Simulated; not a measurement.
# The cost of calculations on CuGaNH4S

CuGaNH4S (SMILES [NH2][Ga]([SH2+])[Cu]) has 8 atoms, and is taken here with a charge of +1 and with spin multiplicity 1. A run at the r²SCAN-D4/def2-SVP level (115 basis functions) finished in 3.3 s, on 2 threads of an Intel Xeon Platinum 8488C (Sapphire Rapids). Every run below took under ten seconds.

Neighbour distances include: Cu–Ga 2.30 Å, Ga–S 2.69 Å, Ga–N 1.83 Å, S–H 1.33 Å. Single points, computed with an electronic-structure code. Each run used 2 threads of an Intel Xeon Platinum 8488C (Sapphire Rapids).
- r²SCAN-D4 (def2-SVP, 115 functions; no search from other starts): 3.3 s; energy −4019.79928 hartree, HOMO–LUMO gap 3.27 eV
- HF (STO-3G, 54 functions): 6.3 s; energy −3970.30137 hartree

No cost ratio is given, since the runs differ in settings.

The r²SCAN-D4/def2-SVP run was launched with `dft run input.yaml --threads 2 --pin off --max-ram 4350MiB --events-out events.jsonl --progress --plain --runs-dir runs`.

Times are wall-clock times, each measured once on a shared host, where other jobs can slow it. The program was a development build of December 2026, and later builds may differ in speed. Unless noted, its times include a search for a lower state from other starts. Results belong to these settings; their convergence is not shown here.
